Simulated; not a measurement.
# How long does CCSD(T) take for ZrAlH3O3Cl4?

ZrAlH3O3Cl4 has 12 atoms, and is taken here as neutral and with spin multiplicity 1. A run at the CCSD(T)/def2-SVP level (150 basis functions) needed 68 s, on 8 threads of an Arm Neoverse V1. Every run below took under five minutes.

Neighbour distances include: Zr–Cl 2.33 to 2.62 Å, Zr–Al 3.38 Å, Zr–O 2.11 Å, Al–Cl 2.29 Å. Single points, run with an electronic-structure code. Settings: core potential.

| Method | Basis | Energy (hartree) | Dipole (D) | Wall time | Hardware | Notes |
| --- | --- | --- | --- | --- | --- | --- |
| LDA | def2-TZVPP | −2349.79396 | 1.79 | 4.2 s | 1 × NVIDIA H100 + 2 threads, AMD EPYC 7R13 (Zen 3) | also forces |
| PBE-D4 | def2-TZVPP | −2357.39688 | 1.77 | 4.1 s | 1 × NVIDIA H100 + 2 threads, AMD EPYC 7R13 (Zen 3) | also forces |
| B97M-V | def2-TZVPP | −2357.91384 | 1.86 | 7.5 s | 1 × NVIDIA H100 + 2 threads, AMD EPYC 7R13 (Zen 3) | also forces |
| r²SCAN-D4 | def2-TZVPP | −2358.28389 | 1.86 | 5.0 s | 1 × NVIDIA H100 + 2 threads, AMD EPYC 7R13 (Zen 3) | also forces |
| B3LYP-D4 | def2-TZVPP | −2358.61906 | 1.82 | 4.7 s | 1 × NVIDIA H100 + 2 threads, AMD EPYC 7R13 (Zen 3) | also forces |
| PBE0-D4 | def2-TZVPP | −2357.53792 | 1.86 | 5.2 s | 1 × NVIDIA H100 + 2 threads, AMD EPYC 7R13 (Zen 3) | also forces |
| ωB97M-V | def2-TZVPP | −2358.25535 | 1.91 | 8.4 s | 1 × NVIDIA H100 + 2 threads, AMD EPYC 7R13 (Zen 3) | also forces |
| PBE-QIDH | def2-TZVPP | −2357.02902 | – | 5.1 s | 1 × NVIDIA H100 + 2 threads, AMD EPYC 7R13 (Zen 3) |  |
| MP2 | def2-TZVPP | −2355.43834 | – | 3.4 s | 1 × NVIDIA H100 + 2 threads, AMD EPYC 7R13 (Zen 3) |  |
| CCSD(T) | def2-SVP (150 functions) | −2354.00881 | – | 68 s | 8 threads, Arm Neoverse V1 |  |
| CCSD(T) | def2-TZVPP | −2355.57686 | – | 31 s | 1 × NVIDIA H100 + 2 threads, AMD EPYC 7R13 (Zen 3) |  |

No ratio to PBE-D4/def2-TZVPP is drawn for the higher levels, because of different hardware or settings or a GPU on a shared host.

The CCSD(T)/def2-SVP run was launched with `dft run input.yaml --threads 8 --pin off --max-ram 18432MiB --backend cpu --events-out ev --progress --plain --runs-dir out`.

Each time is the wall time of a single run on a shared host, where other jobs can slow it. Other jobs may have used the GPU too. The times of the program are those of a development build of December 2026. Unless noted, its times include a search for a lower state from other starts. The results hold for the settings shown, and need not be converged.
